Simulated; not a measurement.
# Timings for CuAl15N16: PBE, HSE06 and more

The system is a supercell of composition CuAl15N16 with a charge of −1 per cell. A run at the HSE06 level (32 atoms, 1×1×1 shifted k mesh) took 30 s, on 8 threads of an Intel Xeon 6975P-C (Granite Rapids), building on an earlier run.

Cell: 32 atoms, edges of 6.260, 6.260 and 10.035 Å, angles of 90°, 90° and 120°, 10.64 Å³ per atom. Single points with forces, computed with an electronic-structure code. Settings: a 1×1×1 shifted k mesh; spin-polarised; total moment held. Each run used 8 threads of an Intel Xeon 6975P-C (Granite Rapids).

| Method | Basis | Gap (eV) | Largest force (eV/Å) | Net moment (μB) | Wall time | Notes |
| --- | --- | --- | --- | --- | --- | --- |
| PBE | PAW (an earlier set), 550 eV | 0.15 | 0.018 | 1.00 | 3.3 s |  |
| r²SCAN | PAW (an earlier set), 500 eV | 0.54 | 0.295 | 1.00 | 4.6 s |  |
| HSE06 | PAW (an earlier set), 420 eV | 2.60 | 0.438 | 1.00 | 30 s | started from an earlier run; also populations, field gradients and analysis of states |

No ratio to PBE is drawn for r²SCAN or HSE06, since the runs differ in settings.

The HSE06 run was launched with `dft run input.yaml --threads 8 --pin off --max-ram 18841MiB --backend cpu --events-out ev --progress --plain --runs-dir out`.

Each time is the wall time of a single run on a host shared with other jobs, which makes it rough. The times of the program are those of a development build of December 2026. With spin, its times can include a search for a lower state. Gaps lie between the cell's highest filled and lowest empty level on the k mesh. The 1×1×1 mesh is coarse, and a denser one would cost more. The results hold for the settings shown, and need not be converged.
